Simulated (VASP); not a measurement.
# MoBi: results and run times by method

The system is a crystal of composition MoBi. A run at the HSE06 level (4 atoms, 3×3×3 k mesh) finished in 17 min in VASP, with 1 MPI rank on an AMD EPYC 7R13 (Zen 3).

Cell: 4 atoms, space group P4/mmm, edges of 4.680, 4.680 and 3.482 Å, angles of 90°, 19.07 Å³ per atom. Single points with forces and stress, run with VASP 6.6.1. Settings: no spin polarisation.
- PBE (plane waves to 500 eV with PAW (Bi_d, Mo_sv); 7×7×10 mesh; also fields on a grid): 1.7 min with 1 MPI rank on an AMD EPYC (Zen 5); no gap, pressure 9.6 GPa
- HSE06 (plane waves to 400 eV with PAW (Bi_d, Mo_sv); 3×3×3 mesh): 17 min with 1 MPI rank on an AMD EPYC 7R13 (Zen 3); no gap, pressure 3.3 GPa

No ratio is drawn from the two times, since the runs differ in hardware and settings. The time of HSE06 includes a first step with PBE, which took 8.8 s.

Each step of the HSE06 run was launched with `mpirun -np 1 vasp_std > vasp.out`.

Each time is the wall time of a single run on a shared host, where other jobs can slow it. The 3×3×3 mesh is coarse, and a denser one would cost more. Results belong to these settings; their convergence is not shown here.
